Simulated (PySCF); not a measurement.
# What ωB97X-D and PBE0 cost for C6H13OP

C6H13OP (SMILES C=CCP(C)(=O)CC) has 21 atoms, and is taken here as neutral and with spin multiplicity 1. An NMR calculation at the PBE0/pcSseg-1 level (208 basis functions) needed 39 s in PySCF, on 1 thread of an Arm Neoverse V2. Every run below took under a minute.

Neighbour distances: P–O 1.50 Å, C–P 1.81 to 1.84 Å, C–C 1.33 to 1.52 Å, C–H 1.09 to 1.10 Å. NMR calculations, run with PySCF 2.14.0 (with in-house routines). Settings: pcSseg-1 (208 functions); density fitting. Each one ran with 1 thread of an Arm Neoverse V2.

| Method | Mean C shielding (ppm) | Mean H shielding (ppm) | HOMO–LUMO gap (eV) | Wall time | Notes |
| --- | --- | --- | --- | --- | --- |
| PBE0 | 125.6 | 28.83 | 7.27 | 39 s | continuum solvent, benzene; also field gradients |
| ωB97X-D | 125.4 | 29.04 | 10.84 | 44 s |  |

No ratio is drawn from the two times, since the runs differ in settings.

Each time is the wall time of a single run on a host shared with other jobs, which makes it rough. Results belong to these settings; their convergence is not shown here.
